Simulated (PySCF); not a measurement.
# How long does TPSSh take for RaB2H8?

RaB2H8 has 11 atoms, and is taken here as neutral and with spin multiplicity 1. A run at the TPSSh level (108 basis functions) needed 16 s in PySCF, on 2 threads of an AMD EPYC 7R43 (Zen 3), building on an earlier run. Every run below took under a minute.

Neighbour distances: Ra–B 2.91 Å, Ra–H 2.70 Å, B–H 1.21 to 1.26 Å. Single points with forces, computed with PySCF 2.14.0. Settings: Ra CRENBL with ECP78, B def2-SVP, H def2-SVP (108 functions); density fitting; started from an earlier run. Each run used 2 threads of an AMD EPYC 7R43 (Zen 3).

| Method | Energy (hartree) | HOMO–LUMO gap (eV) | Wall time |
| --- | --- | --- | --- |
| BP86 | −78.61889 | 4.03 | 12 s |
| r²SCAN | −78.54183 | 4.74 | 18 s |
| HF | −77.73868 | 10.98 | 5.7 s |
| TPSSh | −78.61812 | 5.02 | 16 s |

No ratio to BP86 is drawn for r²SCAN or TPSSh, because of a start from an earlier run.

The TPSSh run was launched with `OMP_NUM_THREADS=2 python run.py`.

Each time is the wall time of a single run on a shared host, where other jobs can slow it. Results belong to these settings; their convergence is not shown here.
